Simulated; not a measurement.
C4H6BrN3 at 3 levels of theory: results, times and hardware

C4H6BrN3 (SMILES CNc1cn[nH]c1Br) has 14 atoms, and is taken here as neutral and with spin multiplicity 1. A run at the CCSD(T)/def2-SVP level (160 basis functions) took 66 s, on 4 threads of an Arm Neoverse V2. Every run below took under five minutes.

Neighbour distances include: C–Br 1.87 Å, N–N 1.34 Å, C–N 1.35 to 1.45 Å, C–C 1.40 to 1.43 Å. Single points, run with an electronic-structure code. Hardware for each run: 4 threads of an Arm Neoverse V2.

Method   Basis                       Energy (hartree)  Correlation energy (hartree)  Wall time  Notes
MP2      def2-TZVPP (349 functions)  −2892.33377       −1.54619                      15 s       16 frozen orbitals
CCSD(T)  def2-SVP (160 functions)    −2891.46479       −1.35070                      66 s       16 frozen orbitals

No ratio is drawn from the two times, since the runs differ in settings.

Another geometry was used too. Neighbour distances include: C–Br 1.88 Å, N–N 1.32 Å, C–N 1.32 to 1.44 Å, C–C 1.39 to 1.41 Å. Single point, computed with an electronic-structure code. Settings: def2-SVP (160 functions); no search from other starts. r²SCAN-D4 took 3.3 s on 4 threads of an Arm Neoverse V2. Result: energy −2893.68177 hartree.

The CCSD(T)/def2-SVP run was launched with:
    dft run input.yaml --threads 4 --pin off --max-ram 7830MiB --events-out events.jsonl --progress --plain --runs-dir runs

Times are wall-clock times, each measured once on a host shared with other jobs, which makes it rough. The times of the program are those of a development build of December 2026. Unless noted, its times include a search for a lower state from other starts. Results belong to these settings; their convergence is not shown here.
